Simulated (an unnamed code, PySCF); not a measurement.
# C5H6F2 at 13 levels of theory: results, times and hardware

C5H6F2 (SMILES FC1=CCCC1F) has 13 atoms, and is taken here as neutral and with spin multiplicity 1. A run at the CCSD(T)/def2-TZVPP level (301 basis functions) took 23 min in the unnamed code, on 4 threads of an Arm Neoverse V2.

Neighbour distances: C–F 1.33 to 1.40 Å, C–C 1.32 to 1.54 Å, C–H 1.08 to 1.10 Å. Single points, computed with the unnamed code. Each one ran with 4 threads of an Arm Neoverse V2.

| Method | Basis | Energy (hartree) | Correlation energy (hartree) | HOMO–LUMO gap (eV) | Dipole (D) | Wall time | Notes |
| --- | --- | --- | --- | --- | --- | --- | --- |
| BLYP-D4 | def2-TZVPP (301 functions) | −393.87572 | – | 5.19 | – | 3.1 s |  |
| revPBE-D4 | def2-TZVPP (301 functions) | −393.87279 | – | 5.23 | – | 3.4 s |  |
| B97M-V | def2-TZVPP (301 functions) | −393.89979 | – | 5.77 | – | 14 s |  |
| r²SCAN-D4 | def2-TZVPP (301 functions) | −393.76730 | – | 5.65 | 2.63 | 7.5 s | also forces |
| BHLYP-D4 | def2-TZVPP (301 functions) | −393.77947 | – | 9.66 | – | 4.8 s |  |
| HSE06-D4 | def2-TZVPP (301 functions) | −393.52985 | – | 6.66 | – | 4.9 s |  |
| PBE0-D4 | def2-TZVPP (301 functions) | −393.54976 | – | 7.45 | – | 4.4 s |  |
| PBE-QIDH | def2-TZVPP (301 functions) | −393.48587 | – | – | – | 10 s | 7 frozen orbitals |
| MP2 | def2-QZVPP (579 functions) | −393.26479 | −1.40500 | – | – | 49 s | 7 frozen orbitals |
| RPA@PBE | def2-TZVPP (301 functions) | −393.81918 | −2.05166 | – | – | 10 s | 7 frozen orbitals |
| CCSD(T) | def2-TZVPP (301 functions) | −393.23593 | −1.39309 | – | – | 23 min | 7 frozen orbitals |

On like hardware and at like settings, PBE-QIDH/def2-TZVPP took about 3.2 times as long as BLYP-D4/def2-TZVPP, RPA@PBE/def2-TZVPP about 3.2 times and CCSD(T)/def2-TZVPP about 450 times. No ratio to BLYP-D4/def2-TZVPP is drawn for r²SCAN-D4/def2-TZVPP or MP2/def2-QZVPP, since the runs differ in settings.

Another geometry was used too. Neighbour distances: C–F 1.34 to 1.39 Å, C–C 1.32 to 1.54 Å, C–H 1.07 to 1.10 Å. TDDFT calculations with polarisability, computed with PySCF 2.14.0 (with in-house routines). Settings: def2-SVPD (194 functions); density fitting.

| Method | Lowest singlet excitation (eV) | HOMO–LUMO gap (eV) | Notes |
| --- | --- | --- | --- |
| PBE | 6.28 | 5.22 | 1 singlet |
| PBE0 | 6.87 | 7.46 | 6 singlets and 2 triplets; also fields on a grid |

The CCSD(T)/def2-TZVPP run was launched with `dft run in.yaml --threads 4 --pin off --events-out ev --progress --plain --max-ram 11315MiB`.

Each time is the wall time of a single run on a host shared with other jobs, which makes it rough. The unnamed code was a development build of December 2026, and later builds may differ in speed. Unless noted, its times include a search for a lower state from other starts. The results hold for the settings shown, and need not be converged.
